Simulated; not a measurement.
# C6H6SSi: results and run times by method

C6H6SSi (SMILES C#CC1=C[SiH](S)C=C1) has 14 atoms, and is taken here as neutral and with spin multiplicity 1. A run at the CCSD(T)/def2-SVP level (150 basis functions) needed 48 s, on 2 threads of an Intel Xeon Platinum 8259CL (Cascade Lake). Every run below took under a minute.

Neighbour distances include: Si–S 2.16 Å, Si–C 1.88 Å, C–C 1.23 to 1.50 Å, S–H 1.36 Å. Single points, run with an electronic-structure code. Each run used 2 threads of an Intel Xeon Platinum 8259CL (Cascade Lake).
- MP2 (def2-TZVPP, 354 functions; 16 frozen orbitals): 37 s; energy −918.42183 hartree, correlation energy −1.21765 hartree
- CCSD(T) (def2-SVP, 150 functions; 16 frozen orbitals): 48 s; energy −917.80652 hartree, correlation energy −1.09771 hartree

No ratio is drawn from the two times, since the runs differ in settings.

Another geometry was used too. Neighbour distances include: Si–S 2.16 Å, Si–C 1.88 to 1.89 Å, C–C 1.20 to 1.47 Å, S–H 1.32 Å. Single point, computed with an electronic-structure code. Settings: def2-SVP (150 functions); no search from other starts. r²SCAN-D4 took 3.3 s on 2 threads of an Intel Xeon Platinum 8259CL (Cascade Lake). Result: energy −919.28276 hartree, HOMO–LUMO gap 2.96 eV.

The CCSD(T)/def2-SVP run was launched with `dft run input.yaml --threads 2 --pin off --max-ram 5220MiB --events-out events.jsonl --progress --plain --runs-dir runs`.

Times are wall-clock times, each measured once on a shared host, where other jobs can slow it. The times of the program are those of a development build of December 2026. Unless noted, its times include a search for a lower state from other starts. Results belong to these settings; their convergence is not shown here.
